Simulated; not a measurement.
# ZnSnSiH2F: results and run times by method

ZnSnSiH2F (SMILES F[SiH2][Sn][Zn]) has 6 atoms, and is taken here as neutral and with spin multiplicity 2. A run at the CCSD(T)/def2-SVP level (99 basis functions) finished in 32 s, on 2 threads of an Intel Xeon 6975P-C (Granite Rapids). Every run below took under a minute.

Neighbour distances: Zn–Sn 2.69 Å, Sn–Si 2.71 Å, Si–F 1.70 Å, Si–H 1.50 Å. Single points, run with an electronic-structure code. Settings: unrestricted; core potential. Each run used 2 threads of an Intel Xeon 6975P-C (Granite Rapids).
- PBE0 (def2-TZVPD, 208 functions; also forces): 14 s; energy −2383.87862 hartree, dipole 1.32 D
- MP2 (def2-TZVPP, 215 functions; 15 frozen orbitals): 43 s; energy −2382.28677 hartree, correlation energy −1.48866 hartree
- CCSD(T) (def2-SVP, 99 functions; 15 frozen orbitals): 32 s; energy −2381.07195 hartree, correlation energy −0.75638 hartree

No ratio to PBE0/def2-TZVPD is drawn for MP2/def2-TZVPP or CCSD(T)/def2-SVP, since the runs differ in settings. ⟨S²⟩ of the unrestricted determinant reaches 1.10, against 0.75 for a pure spin state.

Another geometry was used too. Neighbour distances: Zn–Sn 2.49 Å, Sn–Si 2.58 Å, Si–F 1.69 Å, Si–H 1.46 Å. Single point, computed with an electronic-structure code. Settings: def2-SVP (99 functions); unrestricted; no search from other starts; core potential. r²SCAN-D4 took 2.7 s on 2 threads of an Intel Xeon 6975P-C (Granite Rapids). Result: energy −2383.83042 hartree.

The CCSD(T)/def2-SVP run was launched with `dft run input.yaml --threads 2 --pin off --max-ram 4350MiB --events-out events.jsonl --progress --plain --runs-dir runs`.

Times are wall-clock times, each measured once on a shared host, where other jobs can slow it. The program was a development build of December 2026, and later builds may differ in speed. Unless noted, its times include a search for a lower state from other starts. Results belong to these settings; their convergence is not shown here.
